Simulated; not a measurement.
# Si51H52: results and run times by method

Si51H52 has 103 atoms, and is taken here as neutral and with spin multiplicity 3, which need not be its ground state. A run at the PBE0-D4/def2-SVP level (1178 basis functions) needed 82 s, on one NVIDIA H100 GPU and 11 threads of an AMD EPYC 7R13 (Zen 3). Every run below took under five minutes.

Neighbour distances: Si–Si 2.35 to 2.36 Å, Si–H 1.50 Å. Single points, run with an electronic-structure code. Settings: def2-SVP (1178 functions); unrestricted; no search from other starts; density fitting. Hardware for each run: one NVIDIA H100 GPU and 11 threads of an AMD EPYC 7R13 (Zen 3).

| Method | Energy (hartree) | Wall time | Notes |
| --- | --- | --- | --- |
| PBE-D4 | −14784.38190 | 36 s | started from an earlier run |
| PBE0-D4 | −14785.85050 | 82 s |  |

No ratio is drawn from the two times, since the runs differ in settings.

The PBE0-D4 run was launched with `dft run in.yaml --threads 11 --pin off --events-out ev --progress --plain --max-ram 174080MiB --backend cuda --devices 0, --max-vram 75GiB`.

Each time is the wall time of a single run on a shared host, where other jobs can slow it. The program was a development build of December 2026, and later builds may differ in speed. The results hold for the settings shown, and need not be converged.
